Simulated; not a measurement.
# Timings for Mg3Cd: PBE, r²SCAN and more

The system is a crystal of composition Mg3Cd. A run at the r²SCAN level (4 atoms, 12×12×12 k mesh) took 92 s, on 1 thread of an Arm Neoverse V1. Every run below took under five minutes.

Cell: 4 atoms, space group Fm-3m, edges of 4.998 Å, angles of 60°, 22.07 Å³ per atom. Single points with forces, stress, bands on a path, DOS, Bader charges, populations and fields on a grid, computed with an electronic-structure code. Settings: a 12×12×12 k mesh; no spin polarisation. Each one ran with 1 thread of an Arm Neoverse V1.

| Method | Basis | Gap (eV) | Pressure (GPa) | Wall time |
| --- | --- | --- | --- | --- |
| PBE | PAW, 420 eV | none | 0.0 | 57 s |
| PBEsol | PAW, 420 eV | none | −1.5 | 55 s |
| r²SCAN | PAW, 500 eV | none | −1.3 | 92 s |

No ratio to PBE is drawn for r²SCAN, since the runs differ in settings.

The r²SCAN run was launched with `dft run input.yaml --threads 1 --pin off --max-ram 2560MiB --backend cpu --events-out ev --progress --plain --runs-dir out`.

Each time is the wall time of a single run on a shared host, where other jobs can slow it. The program was a development build of December 2026, and later builds may differ in speed. Results belong to these settings; their convergence is not shown here.
